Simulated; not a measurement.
# The cost of calculations on TaNH3F5

TaNH3F5 has 10 atoms, and is taken here as neutral and with spin multiplicity 1. A geometry optimisation at the PBE0-D4/def2-SVP level (131 basis functions) needed 28 s, on 4 threads of an Arm Neoverse V1. Every run below took under a minute.

Neighbour distances at the start: Ta–F 1.84 to 1.90 Å, N–H 1.02 to 1.04 Å. No bond of normal length joins TaF5 and NH3, which come within 2.13 Å. Geometry optimisation, computed with an electronic-structure code. Settings: def2-SVP (131 functions); core potential. PBE0-D4 took 28 s on 4 threads of an Arm Neoverse V1. Result: energy −612.20531 hartree, dipole 5.07 D.

Neighbour distances at the start: Ta–F 1.86 to 1.91 Å, N–H 1.03 to 1.04 Å. No bond of normal length joins TaF5 and NH3, which come within 2.13 Å. Geometry optimisation, run with an electronic-structure code. Settings: def2-SVP (131 functions); core potential. PBE took 18 s on 4 threads of an Arm Neoverse V1. Result: energy −612.25947 hartree, dipole 4.98 D.

The PBE0-D4 run was launched with `dft run input.yaml --threads 4 --pin off --max-ram 5120MiB --backend cpu --events-out ev --progress --plain --runs-dir out`.

Times are wall-clock times, each measured once on a shared host, where other jobs can slow it. The times of the program are those of a development build of December 2026. Unless noted, its times include a search for a lower state from other starts. Results belong to these settings; their convergence is not shown here.
